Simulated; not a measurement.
# What PBE and CCSD(T) cost for GeH6SeS

GeH6SeS has 9 atoms, and is taken here as neutral and with spin multiplicity 1. A run at the CCSD(T)/def2-TZVPP level (222 basis functions) took 63 s, on 8 threads of a virtual AMD Turin. Every run below took under five minutes.

Neighbour distances include: Ge–Se 2.79 Å, Ge–S 2.56 Å, Se–H 1.47 Å, Ge–H 1.53 to 1.56 Å. The geometry comes from a search for a transition state. Single points, run with an electronic-structure code. Hardware for each run: 8 threads of a virtual AMD Turin.

| Method | Basis | Energy (hartree) | Correlation energy (hartree) | HOMO–LUMO gap (eV) | Wall time | Notes |
| --- | --- | --- | --- | --- | --- | --- |
| LDA | def2-TZVPP (222 functions) | −4872.32572 | – | – | 1.2 s |  |
| PBE-D4 | def2-TZVPP (222 functions) | −4879.47853 | – | – | 1.4 s |  |
| B97M-V | def2-TZVPP (222 functions) | −4879.39441 | – | – | 3.6 s |  |
| r²SCAN-D4 | def2-TZVPP (222 functions) | −4880.27729 | – | – | 2.2 s |  |
| HF | STO-3G (51 functions) | −4821.87365 | – | – | 0.50 s |  |
| B3LYP-D4 | def2-TZVPP (222 functions) | −4880.44143 | – | – | 2.3 s |  |
| PBE0-D4 | def2-TZVPP (222 functions) | −4879.63941 | – | 4.47 | 2.2 s |  |
| ωB97M-V | def2-TZVPP (222 functions) | −4880.01796 | – | – | 4.7 s |  |
| B2PLYP | def2-TZVPP (222 functions) | −4879.43311 | – | – | 3.5 s | 23 frozen orbitals |
| MP2 | def2-QZVPP (428 functions) | −4877.62238 | −1.35081 | – | 15 s | 23 frozen orbitals |
| RPA@PBE | def2-TZVPP (222 functions) | −4877.35316 | −1.25154 | – | 3.1 s | 23 frozen orbitals |
| CCSD(T) | def2-TZVPP (222 functions) | −4877.00638 | −0.83601 | – | 63 s | 23 frozen orbitals |

With matching settings and hardware, B2PLYP/def2-TZVPP took about 2.6 times as long as PBE-D4/def2-TZVPP, RPA@PBE/def2-TZVPP about 2.2 times and CCSD(T)/def2-TZVPP about 46 times. No ratio to PBE-D4/def2-TZVPP is drawn for MP2/def2-QZVPP, since the runs differ in settings.

The CCSD(T)/def2-TZVPP run was launched with `dft run in.yaml --threads 8 --pin off --events-out ev --progress --plain --max-ram 19148MiB`.

Times are wall-clock times, each measured once on a host shared with other jobs, which makes it rough. The times of the program are those of a development build of December 2026. Unless noted, its times include a search for a lower state from other starts. Results belong to these settings; their convergence is not shown here.
